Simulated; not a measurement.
# The cost of calculations on C2H3F2Ga

C2H3F2Ga has 8 atoms, and is taken here as neutral and with spin multiplicity 1. A run at the r²SCAN-D4/def2-SVP level (103 basis functions) needed 1.9 s, on 2 threads of an Arm Neoverse V1.

Neighbour distances: Ga–F 1.74 Å, C–C 1.20 Å, Ga–H 1.50 Å, C–H 1.06 Å. No bond of normal length joins C2H2 and GaHF2, which come within 2.57 Å. Single points, computed with an electronic-structure code. Each run used 2 threads of an Arm Neoverse V1.
- r²SCAN-D4 (def2-SVP, 103 functions; no search from other starts): 1.9 s; energy −2201.95028 hartree
- HF (STO-3G, 41 functions): 0.24 s; energy −2173.39385 hartree

No ratio is drawn from the two times, since the runs differ in settings.

The r²SCAN-D4/def2-SVP run was launched with `dft run input.yaml --threads 2 --pin off --max-ram 4350MiB --events-out events.jsonl --progress --plain --runs-dir runs`.

Each time is the wall time of a single run on a host shared with other jobs, which makes it rough. The program was a development build of December 2026, and later builds may differ in speed. Unless noted, its times include a search for a lower state from other starts. Results belong to these settings; their convergence is not shown here.
